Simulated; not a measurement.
# Te5: results and run times by method

Te5 (SMILES [Te-][Te][Te][Te][Te-]) has 5 atoms, and is taken here with a charge of −2 and with spin multiplicity 1. A geometry optimisation at the PBE0-D4/def2-TZVPPD level (295 basis functions) finished in 2.8 min, on 4 threads of an Intel Xeon at 2.7 GHz.

Neighbour distances at the start: Te–Te 2.75 to 2.84 Å. Geometry optimisations, run with an electronic-structure code. Settings: core potential.

| Method | Basis | Energy (hartree) | Wall time | Hardware |
| --- | --- | --- | --- | --- |
| PBE-D4 | def2-SVPD (175 functions) | −1340.27985 | 28 s | 4 threads, Intel Xeon Platinum 8488C (Sapphire Rapids) |
| HF | def2-SVPD (175 functions) | −1335.12405 | 86 s | 4 threads, Intel Xeon Platinum 8488C (Sapphire Rapids) |
| PBE0-D4 | def2-TZVPPD (295 functions) | −1340.40039 | 2.8 min | 4 threads, Intel Xeon at 2.7 GHz |

No ratio to PBE-D4/def2-SVPD is drawn for PBE0-D4/def2-TZVPPD, since the runs differ in hardware and settings.

The PBE0-D4/def2-TZVPPD run was launched with `dft run input.yaml --threads 4 --pin off --max-ram 10240MiB --backend cpu --events-out ev --progress --plain --runs-dir out`.

Times are wall-clock times, each measured once on a shared host, where other jobs can slow it. The times of the program are those of a development build of December 2026. Unless noted, its times include a search for a lower state from other starts. The results hold for the settings shown, and need not be converged.
